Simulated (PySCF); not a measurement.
# The cost of calculations on C6H5O

C6H5O (SMILES O=C1C=[C]CC=C1) has 12 atoms, and is taken here as neutral and with spin multiplicity 2. A run at the PBE0-D3(BJ)/def2-TZVP level (247 basis functions) finished in 15 s in PySCF, on 1 thread of an AMD EPYC 9R45 (Zen 5). Every run below took under a minute.

Neighbour distances: C–O 1.21 Å, C–C 1.32 to 1.50 Å, C–H 1.09 to 1.11 Å. Single points, computed with PySCF 2.14.0 (with in-house routines). Settings: def2-TZVP (247 functions); unrestricted; density fitting. Each run used 1 thread of an AMD EPYC 9R45 (Zen 5).

| Method | Energy (hartree) | Dipole (D) | Wall time |
| --- | --- | --- | --- |
| LDA | −304.22075 | 3.98 | 18 s |
| LC-ωPBE | −306.65473 | 4.25 | 34 s |
| PBE0-D3(BJ) | −306.52772 | 4.19 | 15 s |

At the same numerical settings on the same kind of machine, PBE0-D3(BJ) took about 0.80 times as long as LDA. A ratio under one can come from fewer iterations or a quieter host.

Times are wall-clock times, each measured once on a host shared with other jobs, which makes it rough. The results hold for the settings shown, and need not be converged.
